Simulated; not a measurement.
# Timings for Si4C: PBE and r²SCAN

The system is a crystal of composition Si4C. A run at the r²SCAN level (10 atoms, 6×6×6 k mesh) finished in 23 s, on 1 thread of an Intel Xeon at 2.7 GHz.

Cell: 10 atoms, space group I4_1/a, edges of 6.157 Å, angles of 99.7°, 99.7° and 131.6°, 15.93 Å³ per atom. Single points, computed with an electronic-structure code. Settings: a 6×6×6 k mesh; no spin polarisation. Each one ran with 1 thread of an Intel Xeon at 2.7 GHz.
- PBE (plane waves to 420 eV with PAW; started from an earlier run; also bands on a path): 38 s; gap 0.83 eV
- r²SCAN (plane waves to 500 eV with PAW; also forces and stress): 23 s; gap 1.05 eV, pressure −1.6 GPa, largest force 0.051 eV/Å

No ratio is drawn from the two times, since the runs differ in settings.

The r²SCAN run was launched with `dft run input.yaml --threads 1 --pin off --max-ram 2560MiB --backend cpu --events-out ev --progress --plain --runs-dir out`.

Each time is the wall time of a single run on a host shared with other jobs, which makes it rough. The program was a development build of December 2026, and later builds may differ in speed. Gaps are read on the k mesh, which can miss the band edges. Results belong to these settings; their convergence is not shown here.
